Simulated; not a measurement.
How long does HSE06 take for Al47HO72?

The system is a supercell of composition Al47HO72. A run at the HSE06 level (120 atoms, 1×1×1 shifted k mesh) took 3.0 min, on one NVIDIA H100 GPU and 4 threads of an AMD EPYC 7R13 (Zen 3). Every run below took under five minutes.

Cell: 120 atoms, edges of 9.548, 9.548 and 13.014 Å, angles of 90°, 90° and 120°, 8.56 Å³ per atom. Single point with forces, populations and analysis of states, run with an electronic-structure code. Settings: plane waves to 420 eV with PAW; a 1×1×1 shifted k mesh; spin-polarised; symmetry off. HSE06 took 3.0 min on one NVIDIA H100 GPU and 4 threads of an AMD EPYC 7R13 (Zen 3). Result: gap 0.53 eV, largest force 1.038 eV/Å, net moment 2.00 μB.

At one k point in this cell, the results of HSE06 may be off. The forces show that the atoms are well away from equilibrium.

Starting cell: 120 atoms, edges of 9.548, 9.548 and 13.014 Å, angles of 90°, 90° and 120°, 8.56 Å³ per atom. Its atoms' positions may differ from those above. Relaxation of the atoms, run with an electronic-structure code. Further output: populations. Settings: plane waves to 420 eV with PAW; a 1×1×1 shifted k mesh; no spin polarisation; symmetry off. PBEsol took 4.5 min on 7 threads of an Arm Neoverse V2. Result: gap 0.08 eV.

The HSE06 run was launched with:
    dft run in.yaml --threads 4 --pin off --max-ram 61750MiB --runs-dir r --events-out ev --progress --plain --backend cuda --devices 0, --max-vram 37GiB

Times are wall-clock times, each measured once on a shared host, where other jobs can slow it. Other jobs may have used the GPU too. The program was a development build of December 2026, and later builds may differ in speed. With spin, its times can include a search for a lower state. Gaps lie between the cell's highest filled and lowest empty level on the k mesh. The 1×1×1 mesh is coarse, and a denser one would cost more. Results belong to these settings; their convergence is not shown here.
